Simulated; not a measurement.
# What HF and r²SCAN cost for CH2NaSi

CH2NaSi (SMILES [CH]=[Si+][NaH-]) has 5 atoms, and is taken here as neutral and with spin multiplicity 2. A run at the r²SCAN-D4/def2-SVP level (57 basis functions) took 2.8 s, on 1 thread of an Intel Xeon Platinum 8488C (Sapphire Rapids).

Neighbour distances: Na–Si 2.92 Å, Si–C 1.72 Å, Na–H 1.63 Å, C–H 1.07 Å. Single points, run with an electronic-structure code. Settings: unrestricted. Each run used 1 thread of an Intel Xeon Platinum 8488C (Sapphire Rapids).

| Method | Basis | Energy (hartree) | Wall time | Notes |
| --- | --- | --- | --- | --- |
| r²SCAN-D4 | def2-SVP (57 functions) | −490.62968 | 2.8 s | no search from other starts |
| HF | STO-3G (25 functions) | −483.74533 | 0.46 s |  |

No cost ratio is given, since the runs differ in settings. ⟨S²⟩ of the unrestricted determinant reaches 1.44, against 0.75 for a pure spin state.

The r²SCAN-D4/def2-SVP run was launched with `dft run input.yaml --threads 1 --pin off --max-ram 2610MiB --events-out events.jsonl --progress --plain --runs-dir runs`.

Each time is the wall time of a single run on a host shared with other jobs, which makes it rough. The times of the program are those of a development build of December 2026. Unless noted, its times include a search for a lower state from other starts. Results belong to these settings; their convergence is not shown here.
